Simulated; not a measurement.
# CdZn3O4 at 4 levels of theory: results, times and hardware

The system is a crystal of composition CdZn3O4. A run at the HSE06 level (8 atoms, 4×4×4 k mesh) finished in 4.3 min, on 4 threads of an Arm Neoverse N1. Every run below took under five minutes.

Cell: 8 atoms, space group Amm2, edges of 3.288, 5.755 and 5.755 Å, angles of 70.5°, 90° and 90°, 12.83 Å³ per atom. Single points with forces, stress and bands on a path, run with an electronic-structure code. Settings: no spin polarisation. Each run used 4 threads of an Arm Neoverse N1.

| Method | Basis | k mesh | Gap (eV) | Pressure (GPa) | Largest force (eV/Å) | Wall time | Notes |
| --- | --- | --- | --- | --- | --- | --- | --- |
| PBE | PAW, 420 eV | 8×6×6 | 0.27 | 5.3 | 0.092 | 30 s |  |
| r²SCAN | PAW, 500 eV | 8×6×6 | 0.67 | 0.0 | 0.006 | 50 s | also fields on a grid |
| HSE06 | PAW, 420 eV | 4×4×4 | 1.82 | 1.2 | 0.214 | 4.3 min |  |
| PBE0 | PAW, 420 eV | 4×4×4 | 2.50 | 1.0 | 0.211 | 4.0 min | also fields on a grid |

No ratio to PBE is drawn for r²SCAN, HSE06 or PBE0, since the runs differ in settings.

Starting cell: 8 atoms, space group Amm2, edges of 3.338, 5.832 and 5.832 Å, angles of 70.5°, 90° and 90°, 13.37 Å³ per atom. Relaxation of cell and atoms, computed with an electronic-structure code. Further output: fields on a grid. Settings: plane waves to 500 eV with PAW; an 8×4×4 k mesh; no spin polarisation. r²SCAN took 1.9 min on 4 threads of an Arm Neoverse N1. Result: relaxed volume 12.83 Å³/atom, gap 0.67 eV.

The HSE06 run was launched with `dft run input.yaml --threads 4 --pin off --max-ram 5529MiB --backend cpu --events-out ev --progress --plain --runs-dir out`.

Times are wall-clock times, each measured once on a shared host, where other jobs can slow it. The times of the program are those of a development build of December 2026. Gaps are read on the k mesh, which can miss the band edges. The results hold for the settings shown, and need not be converged.
